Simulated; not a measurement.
# Timings for B2SiH4O: PBE, CCSD(T) and more

B2SiH4O has 8 atoms, and is taken here as neutral and with spin multiplicity 1. A run at the CCSD(T)/def2-TZVPP level (191 basis functions) needed 48 s, on 2 threads of an Arm Neoverse V2. Every run below took under a minute.

Neighbour distances include: B–Si 1.83 to 2.00 Å, B–O 1.35 Å, Si–H 1.48 Å, O–H 0.96 Å. Single points, computed with an electronic-structure code. Settings: def2-TZVPP (191 functions). Each one ran with 2 threads of an Arm Neoverse V2.
- PBE-D4: 2.4 s; energy −416.49763 hartree
- r²SCAN-D4: 3.7 s; energy −416.70810 hartree
- B3LYP-D4: 2.8 s; energy −416.85114 hartree
- PBE0-D4: 2.5 s; energy −416.53302 hartree, HOMO–LUMO gap 3.03 eV
- ωB97M-V: 8.5 s; energy −416.72935 hartree
- CCSD(T) (8 frozen orbitals): 48 s; energy −416.09121 hartree, correlation energy −0.61106 hartree

On like hardware and at like settings, r²SCAN-D4 took about 1.6 times as long as PBE-D4, ωB97M-V about 3.6 times and CCSD(T) about 20 times.

The CCSD(T) run was launched with `dft run in.yaml --threads 2 --pin off --events-out ev --progress --plain --max-ram 4352MiB`.

Each time is the wall time of a single run on a host shared with other jobs, which makes it rough. The times of the program are those of a development build of December 2026. Unless noted, its times include a search for a lower state from other starts. The results hold for the settings shown, and need not be converged.
